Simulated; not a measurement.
# What HF and r²SCAN cost for SiPNH4

SiPNH4 (SMILES [NH2+]1[SiH2][P]1) has 7 atoms, and is taken here with a charge of +1 and with spin multiplicity 2. A run at the r²SCAN-D4/def2-SVP level (70 basis functions) finished in 1.6 s, on 1 thread of an Intel Xeon 6975P-C (Granite Rapids).

Neighbour distances include: Si–P 2.20 Å, P–N 1.85 Å, Si–N 1.92 Å, Si–H 1.45 Å. Single points, run with an electronic-structure code. Settings: unrestricted. Each one ran with 1 thread of an Intel Xeon 6975P-C (Granite Rapids).

| Method | Basis | Energy (hartree) | Wall time | Notes |
| --- | --- | --- | --- | --- |
| r²SCAN-D4 | def2-SVP (70 functions) | −687.37735 | 1.6 s | no search from other starts |
| HF | STO-3G (27 functions) | −678.42960 | 0.12 s |  |

No cost ratio is given, since the runs differ in settings.

The r²SCAN-D4/def2-SVP run was launched with `dft run input.yaml --threads 1 --pin off --max-ram 2610MiB --events-out events.jsonl --progress --plain --runs-dir runs`.

Times are wall-clock times, each measured once on a host shared with other jobs, which makes it rough. The times of the program are those of a development build of December 2026. Unless noted, its times include a search for a lower state from other starts. Results belong to these settings; their convergence is not shown here.
